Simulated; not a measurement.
# Timings for SiO2: PBE, r²SCAN and more

The system is a crystal of composition SiO2. A run at the r²SCAN level (12 atoms, 6×6×4 k mesh) needed 2.7 min, on 4 threads of an Arm Neoverse V1. Every run below took under five minutes.

Cell: 12 atoms, space group Cc, edges of 5.072, 5.072 and 8.838 Å, angles of 106.3°, 106.3° and 61°, 15.68 Å³ per atom. Single points with forces and stress, run with an electronic-structure code. Settings: no spin polarisation. Hardware for each run: 4 threads of an Arm Neoverse V1.

| Method | Basis | k mesh | Gap (eV) | Pressure (GPa) | Largest force (eV/Å) | Wall time | Notes |
| --- | --- | --- | --- | --- | --- | --- | --- |
| PBE | PAW, 420 eV | 4×4×2 | 5.55 | 0.0 | 0.006 | 2.6 s |  |
| PBEsol | PAW, 420 eV | 6×6×4 | 5.54 | −2.1 | 0.126 | 98 s | also bands on a path, DOS, populations and fields on a grid |
| r²SCAN | PAW, 500 eV | 6×6×4 | 6.18 | −4.2 | 0.269 | 2.7 min | also bands on a path, DOS, populations and fields on a grid |

No ratio to PBE is drawn for r²SCAN, since the runs differ in settings.

Starting cell: 12 atoms, space group Cc, edges of 5.007, 5.007 and 8.268 Å, angles of 89.2°, 89.2° and 119.6°, 15.02 Å³ per atom. Relaxation of the atoms, computed with an electronic-structure code. Further output: DOS, populations and fields on a grid. Settings: plane waves to 500 eV with PAW; a 4×4×2 k mesh; no spin polarisation; started from an earlier run. r²SCAN took 1.7 min on 2 threads of an Arm Neoverse V1. Result: gap 6.34 eV.

The r²SCAN (single point) run was launched with `dft run input.yaml --threads 4 --pin off --max-ram 8192MiB --backend cpu --events-out ev --progress --plain --runs-dir out`.

Each time is the wall time of a single run on a host shared with other jobs, which makes it rough. The program was a development build of December 2026, and later builds may differ in speed. Gaps are read on the k mesh, which can miss the band edges. The results hold for the settings shown, and need not be converged.
